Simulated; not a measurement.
# K2MgH4 at 2 levels of theory: results, times and hardware

The system is a crystal of composition K2MgH4. A relaxation of cell and atoms at the r²SCAN level (7 atoms, 4×4×6 k mesh) needed 1.9 min, on 1 thread of an AMD EPYC (Zen 3). Every run below took under five minutes.

Starting cell: 7 atoms, space group P4/mmm, edges of 5.888, 5.888 and 3.424 Å, angles of 90°, 16.96 Å³ per atom. Relaxation of cell and atoms, computed with an electronic-structure code. Settings: plane waves to 500 eV with PAW; a 4×4×6 k mesh; no spin polarisation. r²SCAN took 1.9 min on 1 thread of an AMD EPYC (Zen 3). Result: relaxed volume 20.13 Å³/atom, gap 0.90 eV.

Starting cell: 7 atoms, space group P1, edges of 6.185, 6.303 and 3.511 Å, angles of 90.2°, 91.4° and 90.4°, 19.55 Å³ per atom. Relaxation of cell and atoms, computed with an electronic-structure code. Settings: plane waves to 420 eV with PAW; a 4×4×6 k mesh; no spin polarisation. PBEsol took 66 s on 4 threads of an Arm Neoverse V2. Result: relaxed volume 21.91 Å³/atom, gap 2.85 eV.

The r²SCAN run was launched with `dft run input.yaml --threads 1 --pin off --max-ram 2560MiB --backend cpu --events-out ev --progress --plain --runs-dir out`.

Each time is the wall time of a single run on a shared host, where other jobs can slow it. The times of the program are those of a development build of December 2026. Gaps are read on the k mesh, which can miss the band edges. Results belong to these settings; their convergence is not shown here.
